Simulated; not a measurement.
C6H6FNO at 3 levels of theory: results, times and hardware

C6H6FNO (SMILES FCOc1ccncc1) has 15 atoms, and is taken here as neutral and with spin multiplicity 1. A run at the CCSD(T)/def2-SVP level (156 basis functions) finished in 67 s, on 4 threads of an Arm Neoverse V1.

Neighbour distances include: C–F 1.37 Å, C–O 1.37 to 1.39 Å, C–N 1.33 to 1.34 Å, C–C 1.39 to 1.40 Å. Single points, computed with an electronic-structure code. Each run used 4 threads of an Arm Neoverse V1.

Method   Basis                       Energy (hartree)  Correlation energy (hartree)  Wall time  Notes
MP2      def2-TZVPP (363 functions)  −461.24012        −1.62272                      14 s       9 frozen orbitals
CCSD(T)  def2-SVP (156 functions)    −460.48162        −1.39649                      67 s       9 frozen orbitals

No ratio is drawn from the two times, since the runs differ in settings.

Another geometry was used too. Neighbour distances include: C–F 1.37 Å, C–O 1.37 Å, C–N 1.32 Å, C–C 1.38 to 1.39 Å. Single point, computed with an electronic-structure code. Settings: def2-SVP (156 functions); no search from other starts. r²SCAN-D4 took 2.3 s on 4 threads of an Arm Neoverse V1. Result: energy −461.46371 hartree.

The CCSD(T)/def2-SVP run was launched with:
    dft run input.yaml --threads 4 --pin off --max-ram 7830MiB --events-out events.jsonl --progress --plain --runs-dir runs

Times are wall-clock times, each measured once on a shared host, where other jobs can slow it. The times of the program are those of a development build of December 2026. Unless noted, its times include a search for a lower state from other starts. The results hold for the settings shown, and need not be converged.
